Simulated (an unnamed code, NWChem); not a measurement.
The cost of calculations on C4H3S

C4H3S (SMILES [c]1cccs1) has 8 atoms, and is taken here as neutral and with spin multiplicity 2. A run at the CCSD(T)/def2-TZVPP level (208 basis functions) took 3.5 min in the unnamed code, on 4 threads of an Arm Neoverse V1.

Neighbour distances: C–S 1.69 to 1.72 Å, C–C 1.35 to 1.43 Å, C–H 1.08 Å. Single points, run with the unnamed code. Settings: unrestricted. Each run used 4 threads of an Arm Neoverse V1.

Method     Basis                       Energy (hartree)  Correlation energy (hartree)  Dipole (D)  Wall time  Notes
BLYP-D4    def2-TZVPP (208 functions)  −552.33909        –                             –           3.7 s
revPBE-D4  def2-TZVPP (208 functions)  −552.30248        –                             –           3.3 s
B97M-V     def2-TZVPP (208 functions)  −552.29249        –                             –           14 s
r²SCAN-D4  def2-TZVPP (208 functions)  −552.27482        –                             1.08        6.5 s      also forces
BHLYP-D4   def2-TZVPP (208 functions)  −552.29337        –                             –           5.5 s
HSE06-D4   def2-TZVPP (208 functions)  −552.05167        –                             –           4.9 s
PBE0-D4    def2-TZVPP (208 functions)  −552.06807        –                             –           4.6 s
PBE-QIDH   def2-TZVPP (208 functions)  −551.94420        –                             –           9.5 s      9 frozen orbitals
MP2        def2-QZVPP (388 functions)  −551.54399        −0.79882                      –           63 s       9 frozen orbitals
RPA@PBE    def2-TZVPP (208 functions)  −551.91655        −1.24553                      –           7.0 s      9 frozen orbitals
CCSD(T)    def2-TZVPP (208 functions)  −551.56395        −0.83641                      –           3.5 min    9 frozen orbitals

No ratio to BLYP-D4/def2-TZVPP is drawn for the higher levels, because of different settings or searches for a lower state. ⟨S²⟩ of the unrestricted determinant reaches 1.11, against 0.75 for a pure spin state.

Neighbour distances: C–S 1.69 to 1.72 Å, C–C 1.35 to 1.43 Å, C–H 1.08 Å. Single points, computed with NWChem 7.3.0. Settings: unrestricted. Each run used 1 thread of an AMD EPYC 9R14 (Zen 4).

Method  Basis                    Energy (hartree)  Correlation energy (hartree)  Dipole (D)  Notes
SVWN5   STO-3G (32 functions)    −543.20043        –                             –           also forces
HF      def2-SVP (89 functions)  −550.41474        –                             –           also forces
PBE0    def2-SVP (89 functions)  −551.75329        –                             1.09        also forces
B2PLYP  6-31G* (80 functions)    −551.97023        –                             –           9 frozen orbitals
CCSD    STO-3G (32 functions)    −544.73021        −0.28129                      –           9 frozen orbitals

No ratio to SVWN5/STO-3G is drawn for PBE0/def2-SVP, B2PLYP/6-31G* or CCSD/STO-3G, since the runs differ in settings. ⟨S²⟩ of the unrestricted determinant reaches 1.42, against 0.75 for a pure spin state.

The CCSD(T)/def2-TZVPP run was launched with:
    dft run in.yaml --threads 4 --pin off --events-out ev --progress --plain --max-ram 10444MiB

Each time is the wall time of a single run on a shared host, where other jobs can slow it. The times of the unnamed code are those of a development build of December 2026. Unless noted, its times include a search for a lower state from other starts. The results hold for the settings shown, and need not be converged.
